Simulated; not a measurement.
# Timings for La15GeO24: PBE, HSE06 and more

The system is a supercell of composition La15GeO24. A run at the HSE06 level (40 atoms, 1×1×1 shifted k mesh) finished in 6.2 min, on 8 threads of an Arm Neoverse V1, building on an earlier run. Every run below took under ten minutes.

Cell: 40 atoms, edges of 7.881, 7.881 and 12.376 Å, angles of 90°, 90° and 120°, 16.64 Å³ per atom. Single points with forces, run with an electronic-structure code. Settings: a 1×1×1 shifted k mesh; spin-polarised; total moment held. Each run used 8 threads of an Arm Neoverse V1.
- PBE (plane waves to 550 eV with PAW (an earlier set)): 27 s; gap 0.73 eV, largest force 0.010 eV/Å, net moment 1.00 μB
- r²SCAN (plane waves to 500 eV with PAW (an earlier set)): 46 s; gap 1.25 eV, largest force 0.428 eV/Å, net moment 1.00 μB
- HSE06 (plane waves to 420 eV with PAW (an earlier set); started from an earlier run; also populations, field gradients and analysis of states): 6.2 min; gap 1.97 eV, largest force 0.466 eV/Å, net moment 1.00 μB

No ratio to PBE is drawn for r²SCAN or HSE06, since the runs differ in settings.

The HSE06 run was launched with `dft run input.yaml --threads 8 --pin off --max-ram 19783MiB --backend cpu --events-out ev --progress --plain --runs-dir out`.

Each time is the wall time of a single run on a host shared with other jobs, which makes it rough. The program was a development build of December 2026, and later builds may differ in speed. With spin, its times can include a search for a lower state. Gaps lie between the cell's highest filled and lowest empty level on the k mesh. The 1×1×1 mesh is coarse, and a denser one would cost more. The results hold for the settings shown, and need not be converged.
